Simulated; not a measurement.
# C3H10GeZn: results and run times by method

C3H10GeZn has 15 atoms, and is taken here with a charge of +1 and with spin multiplicity 2. A run at the CCSD(T)/def2-TZVPP level (345 basis functions) needed 1.8 min, on one NVIDIA H100 GPU and 2 threads of an AMD EPYC 7R13 (Zen 3). Every run below took under five minutes.

Neighbour distances include: Ge–C 1.96 Å, Zn–C 1.94 to 1.96 Å, C–C 1.53 Å, Ge–H 1.54 to 1.55 Å. Single points, computed with an electronic-structure code. Settings: unrestricted. Hardware for each run: one NVIDIA H100 GPU and 2 threads of an AMD EPYC 7R13 (Zen 3).

| Method | Basis | Energy (hartree) | Correlation energy (hartree) | Wall time | Notes |
| --- | --- | --- | --- | --- | --- |
| PBE-D4 | def2-TZVPP (345 functions) | −3975.69558 | – | 6.5 s |  |
| r²SCAN-D4 | def2-TZVPP (345 functions) | −3976.34813 | – | 12 s |  |
| B3LYP-D4 | def2-TZVPP (345 functions) | −3976.56585 | – | 9.5 s |  |
| PBE0-D4 | def2-TZVPP (345 functions) | −3975.78541 | – | 7.5 s |  |
| ωB97M-V | def2-TZVPP (345 functions) | −3976.13208 | – | 15 s |  |
| B2PLYP | def2-TZVPP (345 functions) | −3975.66587 | – | 13 s | 21 frozen orbitals |
| MP2 | def2-QZVPP (660 functions) | −3974.00928 | −1.60674 | 17 s | 21 frozen orbitals |
| CCSD(T) | def2-TZVPP (345 functions) | −3973.64430 | −1.33126 | 1.8 min | 21 frozen orbitals |

No ratio to PBE-D4/def2-TZVPP is drawn for the higher levels, because of different settings or searches for a lower state.

The CCSD(T)/def2-TZVPP run was launched with `dft run in.yaml --threads 2 --pin off --events-out ev --progress --plain --max-ram 32768MiB --backend cuda --devices 0, --max-vram 18GiB`.

Each time is the wall time of a single run on a host shared with other jobs, which makes it rough. Other jobs may have used the GPU too. The program was a development build of December 2026, and later builds may differ in speed. Unless noted, its times include a search for a lower state from other starts. Results belong to these settings; their convergence is not shown here.
